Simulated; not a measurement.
B3S3Cl3 at 9 levels of theory: results, times and hardware

B3S3Cl3 has 9 atoms, and is taken here as neutral and with spin multiplicity 1. A run at the CCSD(T)/def2-SVP level (150 basis functions) needed 4.1 s, on one NVIDIA H100 GPU and 2 threads of an AMD EPYC 7R13 (Zen 3), building on an earlier run. Every run below took under ten seconds.

Neighbour distances: B–Cl 1.77 Å, B–S 1.82 Å. Single points, run with an electronic-structure code. Settings: no search from other starts. Each run used one NVIDIA H100 GPU and 2 threads of an AMD EPYC 7R13 (Zen 3).

Method      Basis                      Energy (hartree)  Correlation energy (hartree)  HOMO–LUMO gap (eV)  Wall time  Notes
BLYP-D4     def2-TZVP (315 functions)  −2650.11878       –                             4.31                2.8 s      started from an earlier run
PBE-D4      def2-TZVP (315 functions)  −2648.96755       –                             4.30                3.3 s      started from an earlier run
r²SCAN-D4   def2-TZVP (315 functions)  −2649.92553       –                             4.80                6.0 s      started from an earlier run
B3LYP-D4    pcseg-2 (294 functions)    −2650.30222       –                             –                   6.0 s      also forces
LC-ωPBE     def2-TZVP (315 functions)  −2649.32108       –                             10.96               4.8 s      started from an earlier run
r²SCAN0-D4  def2-TZVP (315 functions)  −2649.89647       –                             6.58                2.6 s      started from an earlier run
MP2         def2-TZVP (315 functions)  −2646.87010       −1.33715                      –                   2.9 s      33 frozen orbitals; started from an earlier run
RPA@PBE     def2-TZVP (315 functions)  −2647.61130       −2.19090                      –                   3.6 s      33 frozen orbitals; started from an earlier run
CCSD(T)     def2-SVP (150 functions)   −2645.70735       −1.12560                      –                   4.1 s      33 frozen orbitals; started from an earlier run

No ratio to PBE-D4/def2-TZVP is drawn for the higher levels, because of different settings or a start from an earlier run.

The CCSD(T)/def2-SVP run was launched with:
    dft run in.yaml --threads 2 --pin off --events-out ev --progress --plain --max-ram 32768MiB --backend cuda --devices 0, --max-vram 18GiB

Each time is the wall time of a single run on a host shared with other jobs, which makes it rough. Other jobs may have used the GPU too. The program was a development build of December 2026, and later builds may differ in speed. The results hold for the settings shown, and need not be converged.
